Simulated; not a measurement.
# How long does CCSD(T) take for CH4AlOSi?

CH4AlOSi (SMILES C[SiH][O][Al]) has 8 atoms, and is taken here as neutral and with spin multiplicity 2. A run at the CCSD(T)/def2-SVP level (84 basis functions) took 8.7 s, on 2 threads of an Arm Neoverse V1.

Neighbour distances include: Si–O 1.66 Å, Al–O 1.72 Å, Si–C 1.88 Å, Si–H 1.50 Å. Single points, computed with an electronic-structure code. Settings: unrestricted. Each one ran with 2 threads of an Arm Neoverse V1.
- PBE0 (def2-TZVPD, 199 functions; also forces): 10 s; energy −647.40430 hartree, dipole 0.75 D
- MP2 (def2-TZVPP, 202 functions; 12 frozen orbitals): 12 s; energy −646.61382 hartree, correlation energy −0.56698 hartree
- CCSD(T) (def2-SVP, 84 functions; 12 frozen orbitals): 8.7 s; energy −646.22042 hartree, correlation energy −0.50560 hartree

No ratio to PBE0/def2-TZVPD is drawn for MP2/def2-TZVPP or CCSD(T)/def2-SVP, since the runs differ in settings.

The CCSD(T)/def2-SVP run was launched with `dft run input.yaml --threads 2 --pin off --max-ram 4350MiB --events-out events.jsonl --progress --plain --runs-dir runs`.

Each time is the wall time of a single run on a shared host, where other jobs can slow it. The times of the program are those of a development build of December 2026. Unless noted, its times include a search for a lower state from other starts. The results hold for the settings shown, and need not be converged.
